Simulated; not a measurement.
# B16As15H at 3 levels of theory: results, times and hardware

The system is a supercell of composition B16As15H with a charge of +2 per cell. A run at the HSE06 level (32 atoms, 1×1×1 shifted k mesh) finished in 17 s, on 8 threads of an AMD EPYC 9R45 (Zen 5), building on an earlier run. Every run below took under a minute.

Cell: 32 atoms, edges of 8.330 Å, angles of 109.5°, 13.90 Å³ per atom. Single points with forces, computed with an electronic-structure code. Settings: a 1×1×1 shifted k mesh; no spin polarisation. Each one ran with 8 threads of an AMD EPYC 9R45 (Zen 5).
- PBE (plane waves to 550 eV with PAW (an earlier set)): 4.3 s; gap 1.26 eV, largest force 0.016 eV/Å
- r²SCAN (plane waves to 500 eV with PAW (an earlier set)): 5.1 s; gap 1.47 eV, largest force 0.098 eV/Å
- HSE06 (plane waves to 420 eV with PAW (an earlier set); started from an earlier run; also populations and analysis of states): 17 s; largest force 0.136 eV/Å

No ratio to PBE is drawn for r²SCAN or HSE06, since the runs differ in settings. At one k point in this cell, the results of HSE06 may be off.

The HSE06 run was launched with `dft run input.yaml --threads 8 --pin off --max-ram 18841MiB --backend cpu --events-out ev --progress --plain --runs-dir out`.

Times are wall-clock times, each measured once on a shared host, where other jobs can slow it. The times of the program are those of a development build of December 2026. Gaps lie between the cell's highest filled and lowest empty level on the k mesh. The 1×1×1 mesh is coarse, and a denser one would cost more. The results hold for the settings shown, and need not be converged.
